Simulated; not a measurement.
# C5H11NS: results and run times by method

C5H11NS (SMILES CCCCC(N)=S) has 18 atoms, and is taken here as neutral and with spin multiplicity 1. A run at the CCSD(T)/def2-SVP level (157 basis functions) needed 95 s, on 2 threads of an Arm Neoverse V2. Every run below took under five minutes.

Neighbour distances include: C–S 1.66 Å, C–N 1.35 Å, C–C 1.52 to 1.53 Å, N–H 1.01 Å. Single points, run with an electronic-structure code. Each run used 2 threads of an Arm Neoverse V2.
- MP2 (def2-TZVPP, 382 functions; 11 frozen orbitals): 23 s; energy −649.07982 hartree, correlation energy −1.24123 hartree
- CCSD(T) (def2-SVP, 157 functions; 11 frozen orbitals): 95 s; energy −648.54357 hartree, correlation energy −1.11867 hartree

No cost ratio is given, since the runs differ in settings.

Another geometry was used too. Neighbour distances include: C–S 1.64 Å, C–N 1.34 Å, C–C 1.50 to 1.54 Å, N–H 1.01 Å. Single point, run with an electronic-structure code. Settings: def2-SVP (157 functions); no search from other starts. r²SCAN-D4 took 4.2 s on 2 threads of an Arm Neoverse V2. Result: energy −649.62252 hartree, HOMO–LUMO gap 3.52 eV.

The CCSD(T)/def2-SVP run was launched with `dft run input.yaml --threads 2 --pin off --max-ram 5220MiB --events-out events.jsonl --progress --plain --runs-dir runs`.

Each time is the wall time of a single run on a shared host, where other jobs can slow it. The times of the program are those of a development build of December 2026. Unless noted, its times include a search for a lower state from other starts. Results belong to these settings; their convergence is not shown here.
